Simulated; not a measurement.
# What PBE and PBE0 cost for C6H8CuNSe

C6H8CuNSe has 17 atoms, and is taken here with a charge of −1 and with spin multiplicity 2. A run at the PBE0-D4/def2-SVP level (201 basis functions) took 16 s, on 4 threads of an Arm Neoverse V1. Every run below took under a minute.

Neighbour distances include: Cu–Se 2.24 Å, C–Se 1.99 Å, Cu–N 1.90 Å, C–N 1.36 Å. Single points, computed with an electronic-structure code. Settings: def2-SVP (201 functions); unrestricted; no search from other starts. Each one ran with 4 threads of an Arm Neoverse V1.

| Method | Energy (hartree) | Wall time | Notes |
| --- | --- | --- | --- |
| PBE-D4 | −4328.65116 | 7.5 s | started from an earlier run |
| r²SCAN-D4 | −4329.42992 | 20 s | started from an earlier run |
| PBE0-D4 | −4328.75786 | 16 s |  |

No ratio to PBE-D4 is drawn for r²SCAN-D4 or PBE0-D4, because of different settings or a start from an earlier run. The highest filled level lies above zero in at least one run, where the extra charge is then held only by the finite basis.

The PBE0-D4 run was launched with `dft run in.yaml --threads 4 --pin off --events-out ev --progress --plain --max-ram 4787MiB`.

Times are wall-clock times, each measured once on a host shared with other jobs, which makes it rough. The program was a development build of December 2026, and later builds may differ in speed. The results hold for the settings shown, and need not be converged.
